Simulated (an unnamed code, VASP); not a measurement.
# How long does r²SCAN take for LiBe2?

The system is a crystal of composition LiBe2. A relaxation of cell and atoms at the r²SCAN level (6 atoms, 10×10×10 k mesh) took 12 s in the unnamed code, on 1 thread of an AMD EPYC 9R45 (Zen 5).

Starting cell: 6 atoms, space group Fd-3m, edges of 4.362 Å, angles of 60°, 9.78 Å³ per atom. Relaxation of cell and atoms, run with the unnamed code. Settings: plane waves to 500 eV with PAW; a 10×10×10 k mesh; no spin polarisation. r²SCAN took 12 s on 1 thread of an AMD EPYC 9R45 (Zen 5). Result: relaxed volume 10.21 Å³/atom, no gap.

Starting cell: 6 atoms, space group Fd-3m, edges of 4.270 Å, angles of 60°, 9.17 Å³ per atom. Relaxation of cell and atoms, run with VASP 6.6.1. Settings: plane waves to 750 eV with PAW (Be, Li_sv); a 6×6×6 k mesh; no spin polarisation; PBE. Result: relaxed volume 10.16 Å³/atom, no gap.

The r²SCAN run was launched with `dft run input.yaml --threads 1 --pin off --max-ram 2560MiB --backend cpu --events-out ev --progress --plain --runs-dir out`.

Times are wall-clock times, each measured once on a shared host, where other jobs can slow it. The unnamed code was a development build of December 2026, and later builds may differ in speed. Results belong to these settings; their convergence is not shown here.
